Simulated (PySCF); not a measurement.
Timings for C4H12NO3P: PBE, B3LYP and more

C4H12NO3P (SMILES CC[NH2+]CCP(=O)([O-])O) has 21 atoms, and is taken here as neutral and with spin multiplicity 1. An NMR calculation at the B3LYP/pcSseg-1 level (220 basis functions) finished in 59 s in PySCF, on 1 thread of an Intel Xeon at 2.3 GHz.

Neighbour distances include: P–O 1.49 to 1.60 Å, C–P 1.81 Å, C–N 1.48 to 1.50 Å, C–C 1.51 to 1.52 Å. NMR calculations, run with PySCF 2.14.0 (with in-house routines). Settings: pcSseg-1 (220 functions); density fitting. Hardware for each run: 1 thread of an Intel Xeon at 2.3 GHz.

Method  Mean C shielding (ppm)  Mean H shielding (ppm)  HOMO–LUMO gap (eV)  Wall time  Notes
PBE     146.4                   28.21                   3.86                91 s
B3LYP   145.9                   28.38                   5.70                59 s
PBE0    152.2                   28.27                   6.34                79 s       also fields on a grid

On like hardware and at like settings, B3LYP took about 0.65 times as long as PBE. A ratio under one can come from fewer iterations or a quieter host. No ratio to PBE is drawn for PBE0, since the runs differ in settings.

Each time is the wall time of a single run on a host shared with other jobs, which makes it rough. The results hold for the settings shown, and need not be converged.
